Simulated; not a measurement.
# The cost of calculations on CH5AlN

CH5AlN has 8 atoms, and is taken here as neutral and with spin multiplicity 2. A run at the CCSD(T)/def2-TZVPP level (174 basis functions) took 3.5 min, on 2 threads of an AMD EPYC 7571. Every run below took under five minutes.

Neighbour distances include: Al–N 1.77 Å, Al–C 1.92 Å, Al–H 1.58 Å, N–H 1.01 Å. Single points, computed with an electronic-structure code. Settings: def2-TZVPP (174 functions); unrestricted. Hardware for each run: 2 threads of an AMD EPYC 7571.

| Method | Energy (hartree) | Correlation energy (hartree) | Wall time | Notes |
| --- | --- | --- | --- | --- |
| PBE-D4 | −338.05481 | – | 7.0 s |  |
| r²SCAN-D4 | −338.23957 | – | 14 s |  |
| B3LYP-D4 | −338.35812 | – | 9.5 s |  |
| PBE0-D4 | −338.09067 | – | 11 s |  |
| ωB97M-V | −338.25148 | – | 25 s |  |
| CCSD(T) | −337.68588 | −0.49185 | 3.5 min | 7 frozen orbitals |

No ratio to PBE-D4 is drawn for the higher levels, because of different settings or searches for a lower state.

The CCSD(T) run was launched with `dft run in.yaml --threads 2 --pin off --events-out ev --progress --plain --max-ram 4352MiB`.

Each time is the wall time of a single run on a host shared with other jobs, which makes it rough. The times of the program are those of a development build of December 2026. Unless noted, its times include a search for a lower state from other starts. Results belong to these settings; their convergence is not shown here.
